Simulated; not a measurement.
# Pb31S32 at 2 levels of theory: results, times and hardware

The system is a supercell of composition Pb31S32 with a charge of +1 per cell. A run at the HSE06 level (63 atoms, 1×1×1 shifted k mesh) finished in 67 s, on one NVIDIA GB200 GPU and 8 threads of an Arm Neoverse V2. Every run below took under five minutes.

Cell: 63 atoms, edges of 11.800 Å, angles of 90°, 26.08 Å³ per atom. Single point with forces, populations and analysis of states, run with an electronic-structure code. Settings: plane waves to 420 eV with PAW; a 1×1×1 shifted k mesh; spin-polarised; symmetry off. HSE06 took 67 s on one NVIDIA GB200 GPU and 8 threads of an Arm Neoverse V2. Result: largest force 0.046 eV/Å.

At one k point in this cell, the results of HSE06 may be off.

Starting cell: 63 atoms, edges of 11.800 Å, angles of 90°, 26.08 Å³ per atom. Its atoms' positions may differ from those above. Relaxation of the atoms, computed with an electronic-structure code. Further output: populations. Settings: plane waves to 420 eV with PAW; a 1×1×1 shifted k mesh; spin-polarised; symmetry off. PBEsol took 5.5 s on one NVIDIA GB200 GPU and 8 threads of an Arm Neoverse V2. Result: gap 0.04 eV, net moment 2.67 μB.

The HSE06 run was launched with `dft run in.yaml --threads 8 --pin off --max-ram 118750MiB --runs-dir r --events-out ev --progress --plain --backend cuda --devices 0, --max-vram 170GiB`.

Times are wall-clock times, each measured once on a host shared with other jobs, which makes it rough. Other jobs may have used the GPU too. The program was a development build of December 2026, and later builds may differ in speed. With spin, its times can include a search for a lower state. Gaps lie between the cell's highest filled and lowest empty level on the k mesh. Results belong to these settings; their convergence is not shown here.
